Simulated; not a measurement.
# The cost of calculations on C4H8CuN2O4

C4H8CuN2O4 has 19 atoms, and is taken here with a charge of +1 and with spin multiplicity 1. A run at the PBE0-D4/def2-TZVP level (403 basis functions) needed 2.9 s, on one NVIDIA H100 GPU and 2 threads of an AMD EPYC 7R13 (Zen 3). Every run below took under ten seconds.

Neighbour distances include: Cu–O 1.89 Å, Cu–N 2.07 Å, C–O 1.21 to 1.31 Å, C–N 1.47 Å. Single points, computed with an electronic-structure code. Settings: def2-TZVP (403 functions); no search from other starts; density fitting. Each one ran with one NVIDIA H100 GPU and 2 threads of an AMD EPYC 7R13 (Zen 3).

| Method | Energy (hartree) | HOMO–LUMO gap (eV) | Wall time | Notes |
| --- | --- | --- | --- | --- |
| PBE-D4 | −2207.36417 | 0.33 | 3.4 s | started from an earlier run |
| PBE0-D4 | −2207.31449 | 1.89 | 2.9 s |  |

No ratio is drawn from the two times, since the runs differ in settings.

The PBE0-D4 run was launched with `dft run in.yaml --threads 2 --pin off --events-out ev --progress --plain --max-ram 22528MiB --backend cuda --devices 0, --max-vram 18GiB`.

Each time is the wall time of a single run on a host shared with other jobs, which makes it rough. Other jobs may have used the GPU too. The times of the program are those of a development build of December 2026. The results hold for the settings shown, and need not be converged.
